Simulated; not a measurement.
# Timings for SnPHO5: PBE, HSE06 and more

The system is a periodic cell of composition SnPHO5. A run at the HSE06 level (16 atoms, 4×4×2 k mesh) finished in 60 s, on one NVIDIA H100 GPU and 2 threads of an AMD EPYC 7R13 (Zen 3).

Cell: 16 atoms, space group P-1, edges of 5.286, 5.313 and 7.491 Å, angles of 106.5°, 108.2° and 98.6°, 11.57 Å³ per atom. Single points with forces, stress and bands on a path, computed with an electronic-structure code. Settings: no spin polarisation. Hardware for each run: one NVIDIA H100 GPU and 2 threads of an AMD EPYC 7R13 (Zen 3).
- PBE (plane waves to 420 eV with PAW; 6×6×4 mesh): 5.6 s; gap 3.44 eV, pressure 6.4 GPa, largest force 0.516 eV/Å
- r²SCAN (plane waves to 500 eV with PAW; 6×6×4 mesh): 8.4 s; gap 4.11 eV, pressure 0.0 GPa, largest force 0.006 eV/Å
- HSE06 (plane waves to 420 eV with PAW; 4×4×2 mesh; also fields on a grid): 60 s; gap 5.27 eV, pressure −0.7 GPa, largest force 0.173 eV/Å
- PBE0 (plane waves to 420 eV with PAW; 4×4×2 mesh; also fields on a grid): 58 s; gap 6.03 eV, pressure −0.7 GPa, largest force 0.180 eV/Å

No ratio to PBE is drawn for r²SCAN, HSE06 or PBE0, since the runs differ in settings.

Starting cell: 16 atoms, space group P-1, edges of 5.363, 5.366 and 7.576 Å, angles of 106.3°, 108° and 98.7°, 12.01 Å³ per atom. Relaxation of cell and atoms, computed with an electronic-structure code. Settings: plane waves to 500 eV with PAW; a 6×6×4 k mesh; no spin polarisation. r²SCAN took 30 s on one NVIDIA H100 GPU and 2 threads of an AMD EPYC 7R13 (Zen 3). Result: relaxed volume 11.57 Å³/atom, gap 4.11 eV.

Each time is the wall time of a single run on a host shared with other jobs, which makes it rough. Other jobs may have used the GPU too. The times of the program are those of a development build of December 2026. Gaps are read on the k mesh, which can miss the band edges. The results hold for the settings shown, and need not be converged.
